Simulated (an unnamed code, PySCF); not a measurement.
# Timings for C3H3FN2S: r²SCAN and more

C3H3FN2S (SMILES FCc1ncsn1) has 10 atoms, and is taken here as neutral and with spin multiplicity 1. An NMR calculation at the PBE0/pcSseg-1 level (141 basis functions) finished in PySCF, on 1 thread of an Arm Neoverse V1.

Neighbour distances include: N–S 1.62 Å, C–S 1.73 Å, C–F 1.37 Å, C–N 1.29 to 1.35 Å. Single points, run with the unnamed code. Each one ran with 2 threads of an Intel Xeon at 2.7 GHz.

| Method | Basis | Energy (hartree) | Wall time | Notes |
| --- | --- | --- | --- | --- |
| r²SCAN-D4 | def2-SVP (117 functions) | −723.07487 | 2.0 s | no search from other starts |
| HF | STO-3G (42 functions) | −712.62074 | 0.33 s |  |

No ratio is drawn from the two times, since the runs differ in settings.

Another geometry was used too. Neighbour distances include: N–S 1.63 Å, C–S 1.73 Å, C–F 1.36 Å, C–N 1.29 to 1.35 Å. NMR calculation with field gradients, computed with PySCF 2.14.0 (with in-house routines). Settings: pcSseg-1 (141 functions); density fitting; PBE0. Result: mean C shielding 39.6 ppm, mean H shielding 24.41 ppm, HOMO–LUMO gap 6.51 eV.

The r²SCAN-D4/def2-SVP run was launched with `dft run input.yaml --threads 2 --pin off --max-ram 4350MiB --events-out events.jsonl --progress --plain --runs-dir runs`.

Each time is the wall time of a single run on a host shared with other jobs, which makes it rough. The times of the unnamed code are those of a development build of December 2026. Unless noted, its times include a search for a lower state from other starts. The results hold for the settings shown, and need not be converged.
